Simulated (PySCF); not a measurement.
# The cost of calculations on C5H6N2O

C5H6N2O (SMILES CCOC1N=C1C#N) has 14 atoms, and is taken here as neutral and with spin multiplicity 1. An NMR calculation at the PBE0/6-31G level (84 basis functions) finished in 6.9 s in PySCF, on 1 thread of an Arm Neoverse V1. Every run below took under a minute.

Neighbour distances: C–O 1.37 to 1.43 Å, C–N 1.15 to 1.48 Å, C–C 1.38 to 1.52 Å, C–H 1.09 to 1.10 Å. NMR calculations, run with PySCF 2.14.0 (with in-house routines). Settings: density fitting. Each one ran with 1 thread of an Arm Neoverse V1.
- PBE (6-311G**, 180 functions; continuum solvent, acetone): 16 s; mean C shielding 97.4 ppm, mean H shielding 29.17 ppm, HOMO–LUMO gap 2.91 eV
- PBE0 (6-31G, 84 functions): 6.9 s; mean C shielding 117.5 ppm, mean H shielding 30.10 ppm, HOMO–LUMO gap 5.46 eV

No cost ratio is given, since the runs differ in settings.

Each time is the wall time of a single run on a shared host, where other jobs can slow it. The results hold for the settings shown, and need not be converged.
